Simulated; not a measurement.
# The cost of calculations on CH5B2F

CH5B2F has 9 atoms, and is taken here as neutral and with spin multiplicity 1. A run at the CCSD(T)/def2-TZVPP level (194 basis functions) took 51 s, on 2 threads of an Arm Neoverse V2.

Neighbour distances: B–F 1.34 Å, B–C 1.42 to 1.53 Å, C–H 1.09 Å, B–H 1.18 to 1.42 Å. Single points, computed with an electronic-structure code. Settings: def2-TZVPP (194 functions). Each one ran with 2 threads of an Arm Neoverse V2.

| Method | Energy (hartree) | Correlation energy (hartree) | HOMO–LUMO gap (eV) | Wall time | Notes |
| --- | --- | --- | --- | --- | --- |
| PBE-D4 | −190.46434 | – | – | 1.9 s |  |
| r²SCAN-D4 | −190.59953 | – | – | 3.3 s |  |
| B3LYP-D4 | −190.72702 | – | – | 2.5 s |  |
| PBE0-D4 | −190.48207 | – | 5.47 | 2.2 s |  |
| ωB97M-V | −190.61887 | – | – | 7.0 s |  |
| CCSD(T) | −190.32022 | −0.69885 | – | 51 s | 4 frozen orbitals |

With matching settings and hardware, r²SCAN-D4 took about 1.8 times as long as PBE-D4, ωB97M-V about 3.8 times and CCSD(T) about 28 times.

The CCSD(T) run was launched with `dft run in.yaml --threads 2 --pin off --events-out ev --progress --plain --max-ram 4352MiB`.

Each time is the wall time of a single run on a host shared with other jobs, which makes it rough. The times of the program are those of a development build of December 2026. Unless noted, its times include a search for a lower state from other starts. The results hold for the settings shown, and need not be converged.
